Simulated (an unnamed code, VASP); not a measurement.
What PBE and HSE06 cost for MgB15N15

The system is a supercell of composition MgB15N15 with a charge of +1 per cell. A run at the HSE06 level (31 atoms, 1×1×1 shifted k mesh) needed 20 s in the unnamed code, on 8 threads of an Intel Xeon Platinum 8259CL (Cascade Lake), building on an earlier run.

Cell: 31 atoms, edges of 6.277 Å, angles of 109.5°, 6.14 Å³ per atom. Single points with forces, computed with the unnamed code. Settings: a 1×1×1 shifted k mesh; spin-polarised; total moment held. Hardware for each run: 8 threads of an Intel Xeon Platinum 8259CL (Cascade Lake).

Method  Basis                         Gap (eV)  Largest force (eV/Å)  Net moment (μB)  Wall time  Notes
LDA     PAW (an earlier set), 420 eV  0.58      0.246                 1.00             2.1 s
PBE     PAW (an earlier set), 550 eV  0.98      0.022                 1.00             3.2 s
r²SCAN  PAW (an earlier set), 500 eV  1.49      0.198                 1.00             4.2 s
HSE06   PAW (an earlier set), 420 eV  2.04      0.351                 1.00             20 s       started from an earlier run; also populations, field gradients and analysis of states

No ratio to PBE is drawn for r²SCAN or HSE06, since the runs differ in settings. The gap is 1.46 eV wider with HSE06 than with LDA. At one k point in this cell, the results of HSE06 may be off.

The cell is the same as above. Single points with forces, stress and populations, run with VASP 6.6.1. Settings: plane waves to 520 eV with PAW (B, Mg, N); spin-polarised; total moment held.

Method  k mesh         Largest force (eV/Å)  Net moment (μB)  Notes
PBE     1×1×1          0.403                 1.00
r²SCAN  1×1×1 shifted  0.186                 1.00             also fields on a grid
HSE06   1×1×1 shifted  0.323                 1.00             PRECFOCK = Fast; also field gradients

The HSE06 (unnamed code) run was launched with:
    dft run input.yaml --threads 8 --pin off --max-ram 19783MiB --backend cpu --events-out ev --progress --plain --runs-dir out

Times are wall-clock times, each measured once on a host shared with other jobs, which makes it rough. The unnamed code was a development build of December 2026, and later builds may differ in speed. With spin, its times can include a search for a lower state. Gaps lie between the cell's highest filled and lowest empty level on the k mesh. The 1×1×1 mesh is coarse, and a denser one would cost more. Results belong to these settings; their convergence is not shown here.
